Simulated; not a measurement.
# What PBE and PBE0 cost for Au2Se

Au2Se has 3 atoms, and is taken here with a charge of −1 and with spin multiplicity 2. A run at the PBE0-D4/def2-TZVPD level (143 basis functions) finished in 16 s, on 4 threads of an Arm Neoverse V1.

Neighbour distances: Au–Au 3.19 Å, Au–Se 2.34 Å. Single points, run with an electronic-structure code. Settings: def2-TZVPD (143 functions); unrestricted; core potential. Each run used 4 threads of an Arm Neoverse V1.
- PBE-D4 (no search from other starts; started from an earlier run): 3.7 s; energy −2672.87658 hartree
- r²SCAN-D4 (no search from other starts; started from an earlier run): 9.5 s; energy −2673.24919 hartree
- PBE0-D4: 16 s; energy −2672.84602 hartree

No ratio to PBE-D4 is drawn for r²SCAN-D4 or PBE0-D4, because of different settings or a start from an earlier run. The highest filled level lies above zero in at least one run, where the extra charge is then held only by the finite basis.

The PBE0-D4 run was launched with `dft run in.yaml --threads 4 --pin off --events-out ev --progress --plain --max-ram 3916MiB`.

Each time is the wall time of a single run on a host shared with other jobs, which makes it rough. The times of the program are those of a development build of December 2026. Unless noted, its times include a search for a lower state from other starts. Results belong to these settings; their convergence is not shown here.
